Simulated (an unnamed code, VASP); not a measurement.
# How long does r²SCAN take for Ca3BiP?

The system is a crystal of composition Ca3BiP. A relaxation of cell and atoms at the r²SCAN+rVV10 level (10 atoms, 4×4×4 k mesh) finished in 75 s in the unnamed code, on 4 threads of an Intel Xeon Platinum 8488C (Sapphire Rapids).

Starting cell: 10 atoms, space group Imma, edges of 7.556 Å, angles of 120.7°, 90.1° and 119.1°, 30.54 Å³ per atom. Relaxation of cell and atoms, computed with the unnamed code. Settings: plane waves to 500 eV with PAW; a 4×4×4 k mesh; no spin polarisation. r²SCAN+rVV10 took 75 s on 4 threads of an Intel Xeon Platinum 8488C (Sapphire Rapids). Result: relaxed volume 31.13 Å³/atom, gap 1.26 eV.

The cell is the same as at the start above. Single point with forces, stress and fields on a grid, computed with VASP 6.6.1. Settings: plane waves to 500 eV with PAW (Bi_d, Ca_sv, P); a 4×4×4 k mesh; no spin polarisation; PBEsol. Result: gap 0.75 eV, pressure 0.1 GPa, largest force 0.006 eV/Å.

The r²SCAN+rVV10 run was launched with `dft run input.yaml --threads 4 --pin off --max-ram 4608MiB --backend cpu --events-out ev --progress --plain --runs-dir out`.

Times are wall-clock times, each measured once on a shared host, where other jobs can slow it. The unnamed code was a development build of December 2026, and later builds may differ in speed. Gaps are read on the k mesh, which can miss the band edges. The results hold for the settings shown, and need not be converged.
